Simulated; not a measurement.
What HF and r²SCAN cost for C2H8BGaS

C2H8BGaS (SMILES B[CH](S)[GaH][CH3]) has 13 atoms, and is taken here as neutral and with spin multiplicity 1. A run at the r²SCAN-D4/def2-SVP level (132 basis functions) finished in 2.7 s, on 2 threads of an Intel Xeon 6975P-C (Granite Rapids).

Neighbour distances include: Ga–C 2.03 to 2.12 Å, C–S 1.83 Å, B–C 1.52 Å, Ga–H 1.61 Å. Single points, run with an electronic-structure code. Hardware for each run: 2 threads of an Intel Xeon 6975P-C (Granite Rapids).

Method     Basis                     Energy (hartree)  HOMO–LUMO gap (eV)  Wall time  Notes
r²SCAN-D4  def2-SVP (132 functions)  −2428.33529       2.80                2.7 s      no search from other starts
HF         STO-3G (50 functions)     −2397.84974       –                   0.87 s

No cost ratio is given, since the runs differ in settings.

The r²SCAN-D4/def2-SVP run was launched with:
    dft run input.yaml --threads 2 --pin off --max-ram 5220MiB --events-out events.jsonl --progress --plain --runs-dir runs

Each time is the wall time of a single run on a shared host, where other jobs can slow it. The program was a development build of December 2026, and later builds may differ in speed. Unless noted, its times include a search for a lower state from other starts. Results belong to these settings; their convergence is not shown here.
